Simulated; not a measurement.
Timings for Sr7Au3: PBE and r²SCAN

The system is a crystal of composition Sr7Au3. A relaxation of cell and atoms at the r²SCAN level (20 atoms, 6×6×6 k mesh) took 10 min, on 4 threads of an Arm Neoverse V2.

Starting cell: 20 atoms, space group P6_3mc, edges of 11.118, 11.118 and 7.206 Å, angles of 90°, 90° and 120°, 38.57 Å³ per atom. Relaxations of cell and atoms, run with an electronic-structure code. Settings: a 6×6×6 k mesh; no spin polarisation.

Method  Basis        Relaxed volume (Å³/atom)  Gap (eV)  Wall time  Hardware
PBE     PAW, 420 eV  38.74                     none      6.1 min    4 threads, Arm Neoverse V1
r²SCAN  PAW, 500 eV  38.59                     none      10 min     4 threads, Arm Neoverse V2

No ratio is drawn from the two times, since the runs differ in hardware and settings.

The r²SCAN run was launched with:
    dft run input.yaml --threads 4 --pin off --max-ram 8192MiB --backend cpu --events-out ev --progress --plain --runs-dir out

Times are wall-clock times, each measured once on a host shared with other jobs, which makes it rough. The program was a development build of December 2026, and later builds may differ in speed. Results belong to these settings; their convergence is not shown here.
